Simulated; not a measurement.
# C3H5Sn at 2 levels of theory: results, times and hardware

C3H5Sn (SMILES [SnH2-][C]1=CC1) has 9 atoms, and is taken here with a charge of −1 and with spin multiplicity 1. A run at the r²SCAN-D4/def2-SVPD level (132 basis functions) took 1.7 s, on 2 threads of an Intel Xeon Platinum 8375C (Ice Lake).

Neighbour distances: Sn–C 2.21 Å, C–C 1.31 to 1.53 Å, Sn–H 1.85 Å, C–H 1.07 to 1.10 Å. Single points, run with an electronic-structure code. Hardware for each run: 2 threads of an Intel Xeon Platinum 8375C (Ice Lake).

| Method | Basis | Energy (hartree) | Wall time | Notes |
| --- | --- | --- | --- | --- |
| r²SCAN-D4 | def2-SVPD (132 functions) | −331.47086 | 1.7 s | no search from other starts; core potential |
| HF | STO-3G (47 functions) | −6078.14487 | 0.42 s |  |

No cost ratio is given, since the runs differ in settings.

The r²SCAN-D4/def2-SVPD run was launched with `dft run input.yaml --threads 2 --pin off --max-ram 4350MiB --events-out events.jsonl --progress --plain --runs-dir runs`.

Each time is the wall time of a single run on a host shared with other jobs, which makes it rough. The times of the program are those of a development build of December 2026. Unless noted, its times include a search for a lower state from other starts. Results belong to these settings; their convergence is not shown here.
